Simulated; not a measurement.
# GaNH3Cl2: results and run times by method

GaNH3Cl2 has 7 atoms, and is taken here with a charge of −1 and with spin multiplicity 1. A run at the MP2/def2-SVPD level finished in 12 s, on 1 thread of an Arm Neoverse V2. Every run below took under a minute.

Neighbour distances: Ga–Cl 2.17 Å, Ga–N 1.80 Å, Ga–H 1.54 Å, N–H 1.01 Å. No bond of normal length joins GaNH3Cl and Cl, which come within 3.33 Å. Single point with forces, computed with an electronic-structure code. Settings: def2-SVPD. PBE0-D4 took 4.4 s on 1 thread of an Intel Xeon 6975P-C (Granite Rapids). Result: energy −2900.77954 hartree.

Another geometry was used too. Neighbour distances: Ga–Cl 2.17 Å, Ga–N 1.81 Å, Ga–H 1.54 Å, N–H 1.01 Å. No bond of normal length joins GaNH3Cl and Cl, which come within 3.34 Å. Single point with forces, run with an electronic-structure code. Settings: def2-SVPD. MP2 took 12 s on 1 thread of an Arm Neoverse V2. Result: energy −2898.72513 hartree, correlation energy −0.71111 hartree.

The MP2 run was launched with `dft run input.yaml --threads 1 --pin off --max-ram 2560MiB --backend cpu --events-out ev --progress --plain --runs-dir out`.

Times are wall-clock times, each measured once on a host shared with other jobs, which makes it rough. The program was a development build of December 2026, and later builds may differ in speed. Unless noted, its times include a search for a lower state from other starts. Results belong to these settings; their convergence is not shown here.
